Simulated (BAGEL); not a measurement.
# The cost of calculations on B3PH6

B3PH6 (SMILES BP(B)B) has 10 atoms, and is taken here as neutral and with spin multiplicity 1. A run at the B3LYP/def2-SVP level (90 basis functions) finished in 10 s in BAGEL, on 1 thread of an AMD EPYC 9R14 (Zen 4). Every run below took under a minute.

Neighbour distances: B–P 1.82 Å, B–H 1.17 Å. Single points, run with BAGEL 1.2.2. Settings: def2-SVP (90 functions); density fitting with qzvpp-jkfit. Hardware for each run: 1 thread of an AMD EPYC 9R14 (Zen 4).

| Method | Energy (hartree) | HOMO–LUMO gap (eV) | Wall time |
| --- | --- | --- | --- |
| HF | −418.08469 | 11.05 | 1.1 s |
| B3LYP | −419.32982 | 5.21 | 10 s |
| PBE0 | −419.04895 | 5.60 | 11 s |

No ratio to HF is drawn for B3LYP or PBE0, because of a very short run.

The B3LYP run was launched with `BAGEL_NUM_THREADS=1 BAGEL dft.json > dft.out`.

Times are wall-clock times, each measured once on a host shared with other jobs, which makes it rough. Results belong to these settings; their convergence is not shown here.
